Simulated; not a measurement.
# Cs2I at 3 levels of theory: results, times and hardware

Cs2I has 3 atoms, and is taken here with a charge of −1 and with spin multiplicity 3, which need not be its ground state. A run at the PBE0-D4/def2-TZVPD level (123 basis functions) needed 3.2 s, on 4 threads of an Intel Xeon Platinum 8259CL (Cascade Lake). Every run below took under ten seconds.

Neighbour distances: Cs–Cs 4.82 Å, Cs–I 3.56 Å. Single points, run with an electronic-structure code. Settings: def2-TZVPD (123 functions); unrestricted; no search from other starts; core potential. Hardware for each run: 4 threads of an Intel Xeon Platinum 8259CL (Cascade Lake).
- PBE-D4 (started from an earlier run): 2.5 s; energy −338.13611 hartree
- r²SCAN-D4 (started from an earlier run): 5.0 s; energy −338.27098 hartree
- PBE0-D4: 3.2 s; energy −338.15020 hartree

No ratio to PBE-D4 is drawn for r²SCAN-D4 or PBE0-D4, because of different settings or a start from an earlier run. The highest filled level lies above zero in at least one run, where the extra charge is then held only by the finite basis.

The PBE0-D4 run was launched with `dft run in.yaml --threads 4 --pin off --events-out ev --progress --plain --max-ram 3916MiB`.

Each time is the wall time of a single run on a host shared with other jobs, which makes it rough. The times of the program are those of a development build of December 2026. The results hold for the settings shown, and need not be converged.
